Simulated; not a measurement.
# Cs4Pb4I9Br3: results and run times by method

The system is a periodic cell of composition Cs4Pb4I9Br3. A run at the HSE06 level (40 atoms, 1×1×1 shifted k mesh) finished in 2.7 min, on one NVIDIA H100 GPU and 2 threads of an AMD EPYC 7R13 (Zen 3). Every run below took under ten minutes.

Cell: 40 atoms, space group P1, edges of 12.309 Å, angles of 90°, 46.62 Å³ per atom. Single points with forces, populations and analysis of states, run with an electronic-structure code. Settings: a 1×1×1 shifted k mesh; no spin polarisation; symmetry off.

| Method | Basis | Gap (eV) | Largest force (eV/Å) | Wall time | Hardware | Notes |
| --- | --- | --- | --- | --- | --- | --- |
| PBEsol | PAW, 420 eV | 2.50 | 3.494 | 3.6 min | 2 threads, AMD EPYC 7R13 (Zen 3) | also stress |
| r²SCAN | PAW, 500 eV | 2.84 | 3.698 | 5.7 min | 2 threads, AMD EPYC 7R13 (Zen 3) |  |
| HSE06 | PAW, 420 eV | 3.20 | 3.650 | 2.7 min | 1 × NVIDIA H100 + 2 threads, AMD EPYC 7R13 (Zen 3) | also fields on a grid |

No ratio to PBEsol is drawn for r²SCAN or HSE06, since the runs differ in hardware or settings. The gap is 0.70 eV wider with HSE06 than with PBEsol. The forces show that the atoms are well away from equilibrium.

The HSE06 run was launched with `dft run in.yaml --threads 2 --pin off --max-ram 61750MiB --runs-dir r --events-out ev --progress --plain --backend cuda --devices 0, --max-vram 37GiB`.

Each time is the wall time of a single run on a host shared with other jobs, which makes it rough. Other jobs may have used the GPU too. The program was a development build of December 2026, and later builds may differ in speed. Gaps are read on the k mesh, which can miss the band edges. Results belong to these settings; their convergence is not shown here.
